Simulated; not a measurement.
# The cost of calculations on Li4MoAs3

The system is a crystal of composition Li4MoAs3. A run at the r²SCAN level (8 atoms, 10×10×10 k mesh) took 4.9 min, on 1 thread of an Intel Xeon Platinum 8375C (Ice Lake). Every run below took under ten minutes.

Cell: 8 atoms, space group Imm2, edges of 7.269 Å, angles of 146.8°, 62.5° and 128.6°, 20.32 Å³ per atom. Single points with forces and stress, run with an electronic-structure code. Settings: no spin polarisation.
- PBE (plane waves to 420 eV with PAW; 6×6×6 mesh): 11 s on 4 threads of an Intel Xeon Platinum 8375C (Ice Lake); no gap, pressure 0.0 GPa, largest force 0.017 eV/Å
- r²SCAN (plane waves to 500 eV with PAW; 10×10×10 mesh): 4.9 min on 1 thread of an Intel Xeon Platinum 8375C (Ice Lake); no gap, pressure −0.7 GPa, largest force 0.240 eV/Å

No ratio is drawn from the two times, since the runs differ in hardware and settings.

The r²SCAN run was launched with `dft run input.yaml --threads 1 --pin off --max-ram 2560MiB --backend cpu --events-out ev --progress --plain --runs-dir out`.

Each time is the wall time of a single run on a host shared with other jobs, which makes it rough. The program was a development build of December 2026, and later builds may differ in speed. The results hold for the settings shown, and need not be converged.
